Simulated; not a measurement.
# Timings for CH5AlSiSn: HF and r²SCAN

CH5AlSiSn has 9 atoms, and is taken here as neutral and with spin multiplicity 1. A run at the r²SCAN-D4/def2-SVP level (101 basis functions) needed 2.6 s, on 2 threads of an Arm Neoverse V1.

Neighbour distances include: Sn–Si 2.66 Å, Al–Sn 3.24 Å, Al–Si 2.68 Å, Si–C 1.76 Å. Single points, run with an electronic-structure code. Each one ran with 2 threads of an Arm Neoverse V1.

| Method | Basis | Energy (hartree) | Wall time | Notes |
| --- | --- | --- | --- | --- |
| r²SCAN-D4 | def2-SVP (101 functions) | −786.99897 | 2.6 s | no search from other starts; core potential |
| HF | STO-3G (55 functions) | −6527.94614 | 0.66 s |  |

No ratio is drawn from the two times, since the runs differ in settings.

The r²SCAN-D4/def2-SVP run was launched with `dft run input.yaml --threads 2 --pin off --max-ram 4350MiB --events-out events.jsonl --progress --plain --runs-dir runs`.

Times are wall-clock times, each measured once on a shared host, where other jobs can slow it. The program was a development build of December 2026, and later builds may differ in speed. Unless noted, its times include a search for a lower state from other starts. Results belong to these settings; their convergence is not shown here.
